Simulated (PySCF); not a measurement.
SnH2SCl4: results and run times by method

SnH2SCl4 has 8 atoms, and is taken here as neutral and with spin multiplicity 1. A run at the CCSD(T)/def2-SVP level (126 basis functions) needed 4.4 min in PySCF, on 2 threads of an Intel Xeon Platinum 8259CL (Cascade Lake).

Neighbour distances: Sn–Cl 2.30 to 2.31 Å, S–H 1.34 Å. No bond of normal length joins SnCl4 and H2S, which come within 3.23 Å. Single points, computed with PySCF 2.14.0. Settings: density fitting; core potential. Hardware for each run: 2 threads of an Intel Xeon Platinum 8259CL (Cascade Lake).

Method     Basis                       Energy (hartree)  Correlation energy (hartree)  HOMO–LUMO gap (eV)  Dipole (D)  Wall time  Notes
PBE-D4     def2-TZVPP (288 functions)  −2453.83351       –                             3.09                2.76        63 s
SVWN5      def2-TZVPP (288 functions)  −2447.12270       –                             2.90                2.81        47 s
r²SCAN-D4  def2-TZVPP (288 functions)  −2454.68917       –                             3.52                2.83        1.7 min
B3LYP-D4   def2-TZVPP (288 functions)  −2454.91445       –                             4.64                2.73        43 s
PBE0-D4    def2-TZVPP (288 functions)  −2454.02238       –                             5.19                2.79        42 s
ωB97M-V    def2-TZVPP (288 functions)  −2454.59232       –                             9.38                2.70        3.7 min
B2PLYP     def2-TZVPP (288 functions)  −2453.89133       –                             –                   –           50 s       29 frozen orbitals
MP2        def2-TZVPP (288 functions)  −2451.55572       −1.25766                      –                   –           19 s       29 frozen orbitals
CCSD(T)    def2-SVP (126 functions)    −2450.37665       −0.86203                      –                   –           4.4 min    29 frozen orbitals

On like hardware and at like settings, ωB97M-V/def2-TZVPP took about 3.6 times as long as PBE-D4/def2-TZVPP, B2PLYP/def2-TZVPP about 0.80 times and MP2/def2-TZVPP about 0.30 times. A ratio under one can come from fewer iterations or a quieter host. No ratio to PBE-D4/def2-TZVPP is drawn for CCSD(T)/def2-SVP, since the runs differ in settings.

The CCSD(T)/def2-SVP run was launched with:
    python input.py

Times are wall-clock times, each measured once on a shared host, where other jobs can slow it. Results belong to these settings; their convergence is not shown here.
